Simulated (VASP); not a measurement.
# Sr7Ti8CdO23: results and run times by method

The system is a supercell of composition Sr7Ti8CdO23 with a charge of −1 per cell. A run at the r²SCAN level (39 atoms, 1×1×1 shifted k mesh) took 23 min in VASP, with 4 MPI ranks on an Intel Xeon Platinum 8375C (Ice Lake).

Cell: 39 atoms, edges of 7.783 Å, angles of 90°, 12.09 Å³ per atom. Single points with forces, stress, populations and fields on a grid, run with VASP 6.6.1. Settings: plane waves to 520 eV with PAW (Cd, O, Sr_sv, Ti_sv); a 1×1×1 shifted k mesh; spin-polarised; symmetry off.
- PBEsol: 7.7 min with 1 MPI rank on an Intel Xeon (Emerald Rapids); largest force 0.111 eV/Å, net moment 0.00 μB
- r²SCAN: 23 min with 4 MPI ranks on an Intel Xeon Platinum 8375C (Ice Lake); largest force 0.241 eV/Å, net moment 0.97 μB

No cost ratio is given, since the runs differ in hardware and settings. The time of r²SCAN includes a first step with PBE, which took 9.1 min.

Each step of the r²SCAN run was launched with `mpirun -np 4 vasp_std > vasp.out`.

Times are wall-clock times, each measured once on a host shared with other jobs, which makes it rough. The 1×1×1 mesh is coarse, and a denser one would cost more. The results hold for the settings shown, and need not be converged.
